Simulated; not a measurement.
# Timings for C3H8ClFSi: HF and r²SCANh

C3H8ClFSi (SMILES CC(F)C([SiH3])Cl) has 14 atoms, and is taken here as neutral and with spin multiplicity 1. A geometry optimisation at the r²SCANh/6-31G* level (114 basis functions) finished in 40 s, on 2 threads of an Intel Xeon 6975P-C (Granite Rapids). Every run below took under five minutes.

Neighbour distances at the start include: C–Cl 1.81 Å, Si–C 1.87 Å, C–F 1.34 Å, C–C 1.48 to 1.55 Å. Geometry optimisations, computed with an electronic-structure code.
- HF (STO-3G, 46 functions): 63 s on 1 thread of an Intel Xeon at 2.5 GHz (Skylake/Cascade Lake); energy −955.11913 hartree, dipole 3.01 D
- r²SCANh (6-31G*, 114 functions): 40 s on 2 threads of an Intel Xeon 6975P-C (Granite Rapids); energy −968.43635 hartree, dipole 2.77 D

No cost ratio is given, since the runs differ in hardware and settings.

The r²SCANh/6-31G* run was launched with `dft run input.yaml --threads 2 --pin off --max-ram 3072MiB --backend cpu --events-out ev --progress --plain --runs-dir out`.

Each time is the wall time of a single run on a host shared with other jobs, which makes it rough. The times of the program are those of a development build of December 2026. Unless noted, its times include a search for a lower state from other starts. Results belong to these settings; their convergence is not shown here.
